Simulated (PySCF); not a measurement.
What KT2 and PBE0 cost for C7H12Ge

C7H12Ge (SMILES CCCC1=[CH][GeH2][CH]=C1) has 20 atoms, and is taken here as neutral and with spin multiplicity 1. An NMR calculation at the PBE0/pcSseg-1 level (220 basis functions) needed 2.8 min in PySCF, on 1 thread of an Intel Xeon at 2.5 GHz. Every run below took under five minutes.

Neighbour distances: Ge–C 1.94 to 1.95 Å, C–C 1.35 to 1.53 Å, Ge–H 1.54 Å, C–H 1.09 to 1.11 Å. NMR calculations, computed with PySCF 2.14.0 (with in-house routines). Settings: pcSseg-1 (220 functions); density fitting. Each run used 1 thread of an Intel Xeon at 2.5 GHz.

Method  Mean C shielding (ppm)  Mean H shielding (ppm)  HOMO–LUMO gap (eV)  Wall time  Notes
KT2     92.6                    27.95                   3.41                2.8 min
PBE0    87.8                    28.03                   5.33                2.8 min    also field gradients and fields on a grid

No cost ratio is given, since the runs differ in settings.

Times are wall-clock times, each measured once on a host shared with other jobs, which makes it rough. The results hold for the settings shown, and need not be converged.
